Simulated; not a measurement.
# YAl3: results and run times by method

The system is a crystal of composition YAl3. A relaxation of cell and atoms at the r²SCAN level (8 atoms, 8×8×8 k mesh) took 73 s, on 1 thread of a virtual AMD Turin (Zen 5). Every run below took under five minutes.

Starting cell: 8 atoms, space group Pm-3n, edges of 5.420 Å, angles of 90°, 19.90 Å³ per atom. Relaxations of cell and atoms, run with an electronic-structure code. Settings: an 8×8×8 k mesh; no spin polarisation.

| Method | Basis | Relaxed volume (Å³/atom) | Gap (eV) | Wall time | Hardware |
| --- | --- | --- | --- | --- | --- |
| PBE | PAW, 420 eV | 20.94 | none | 22 s | 1 thread, Intel Xeon 6975P-C (Granite Rapids) |
| r²SCAN | PAW, 500 eV | 20.74 | none | 73 s | 1 thread, virtual AMD Turin (Zen 5) |

No ratio is drawn from the two times, since the runs differ in hardware and settings.

The r²SCAN run was launched with `dft run input.yaml --threads 1 --pin off --max-ram 3072MiB --backend cpu --events-out ev --progress --plain --runs-dir out`.

Each time is the wall time of a single run on a shared host, where other jobs can slow it. The times of the program are those of a development build of December 2026. The results hold for the settings shown, and need not be converged.
